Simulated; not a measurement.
# C6H17ClHfN2O at 2 levels of theory: results, times and hardware

C6H17ClHfN2O has 28 atoms, and is taken here as neutral and with spin multiplicity 3, which need not be its ground state. A run at the ωB97X-V/def2-mTZVP level (285 basis functions) finished in 6.0 s, on one NVIDIA H100 GPU and 11 threads of an AMD EPYC 7R13 (Zen 3). Every run below took under ten seconds.

Neighbour distances include: Hf–Cl 2.41 Å, Hf–O 1.89 Å, Hf–N 2.07 to 2.08 Å, Hf–C 2.97 to 3.14 Å. The geometry need not be a minimum. Single point, run with an electronic-structure code. Settings: def2-mTZVP (285 functions); unrestricted; core potential. ωB97X-V took 6.0 s on one NVIDIA H100 GPU and 11 threads of an AMD EPYC 7R13 (Zen 3). Result: energy −931.72727 hartree.

Another geometry was used too. Neighbour distances include: Hf–Cl 2.40 Å, Hf–O 1.93 Å, Hf–N 2.03 to 2.05 Å, Hf–C 2.96 to 3.13 Å. Single point, run with an electronic-structure code. Settings: x2c-TZVPPall (656 functions); unrestricted; no search from other starts. PBE-D3(BJ)-ATM took 3.6 s on one NVIDIA H100 GPU and 11 threads of an AMD EPYC 7R13 (Zen 3). Result: energy −15965.31923 hartree.

The ωB97X-V/def2-mTZVP run was launched with `dft run in.yaml --threads 11 --pin off --events-out ev --progress --plain --max-ram 120832MiB --backend cuda --devices 0, --max-vram 75GiB`.

Times are wall-clock times, each measured once on a host shared with other jobs, which makes it rough. The program was a development build of December 2026, and later builds may differ in speed. Unless noted, its times include a search for a lower state from other starts. Results belong to these settings; their convergence is not shown here.
